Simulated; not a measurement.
The cost of calculations on CHGaP

CHGaP has 4 atoms, and is taken here as neutral and with spin multiplicity 6, which need not be its ground state. A run at the SC-NEVPT2(9,9)/STO-3G level (33 basis functions) needed 35 s, on 1 thread of an Intel Xeon at 2.5 GHz.

Neighbour distances: Ga–P 2.16 Å, Ga–C 1.85 Å, C–H 1.08 Å. Single points, run with an electronic-structure code. Hardware for each run: 1 thread of an Intel Xeon at 2.5 GHz.

Method          Basis                   Energy (hartree)  Correlation energy (hartree)  Dipole (D)  Wall time  Notes
PBE             cc-pVDZ (64 functions)  −2304.09238       –                             –           9.5 s      unrestricted
r²SCAN          cc-pVDZ (64 functions)  −2304.53859       –                             1.18        27 s       unrestricted; also forces
HF              cc-pVDZ (64 functions)  −2302.20313       –                             –           51 s       unrestricted
B3LYP           cc-pVDZ (64 functions)  −2304.65910       –                             –           15 s       unrestricted
BHLYP           cc-pVDZ (64 functions)  −2304.54940       –                             –           15 s       unrestricted
ωB97X-V         cc-pVDZ (64 functions)  −2304.33086       –                             –           48 s       unrestricted
B2PLYP          cc-pVDZ (64 functions)  −2303.99913       –                             –           19 s       20 frozen orbitals; unrestricted
RPA@PBE         cc-pVDZ (64 functions)  −2302.56767       −0.41033                      –           17 s       20 frozen orbitals; unrestricted
SC-NEVPT2(9,9)  STO-3G (33 functions)   −2275.80131       –                             –           35 s       restricted open-shell

No ratio to PBE/cc-pVDZ is drawn for the higher levels, because of different settings or searches for a lower state. A busy host probably lengthened the run of HF/cc-pVDZ.

The SC-NEVPT2(9,9)/STO-3G run was launched with:
    dft run in.yaml --threads 1 --pin off --events-out ev --progress --plain --max-ram 2393MiB

Each time is the wall time of a single run on a host shared with other jobs, which makes it rough. The program was a development build of December 2026, and later builds may differ in speed. Unless noted, its times include a search for a lower state from other starts. Results belong to these settings; their convergence is not shown here.
